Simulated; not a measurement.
# Timings for C4H11BO: MP2 and CCSD(T)

C4H11BO (SMILES CC1C[BH2-][O+]1C) has 17 atoms, and is taken here as neutral and with spin multiplicity 1. A run at the CCSD(T)/def2-SVP level (139 basis functions) took 32 s, on 2 threads of an Intel Xeon Platinum 8259CL (Cascade Lake). Every run below took under a minute.

Neighbour distances include: C–O 1.42 to 1.49 Å, B–O 1.72 Å, C–C 1.51 to 1.52 Å, B–C 1.63 Å. Single points, run with an electronic-structure code. Hardware for each run: 2 threads of an Intel Xeon Platinum 8259CL (Cascade Lake).

| Method | Basis | Energy (hartree) | Correlation energy (hartree) | Wall time | Notes |
| --- | --- | --- | --- | --- | --- |
| MP2 | def2-TZVPP (340 functions) | −258.53760 | −1.05319 | 15 s | 6 frozen orbitals |
| CCSD(T) | def2-SVP (139 functions) | −258.15369 | −0.95528 | 32 s | 6 frozen orbitals |

No cost ratio is given, since the runs differ in settings.

The CCSD(T)/def2-SVP run was launched with `dft run input.yaml --threads 2 --pin off --max-ram 5220MiB --events-out events.jsonl --progress --plain --runs-dir runs`.

Each time is the wall time of a single run on a host shared with other jobs, which makes it rough. The program was a development build of December 2026, and later builds may differ in speed. Unless noted, its times include a search for a lower state from other starts. Results belong to these settings; their convergence is not shown here.
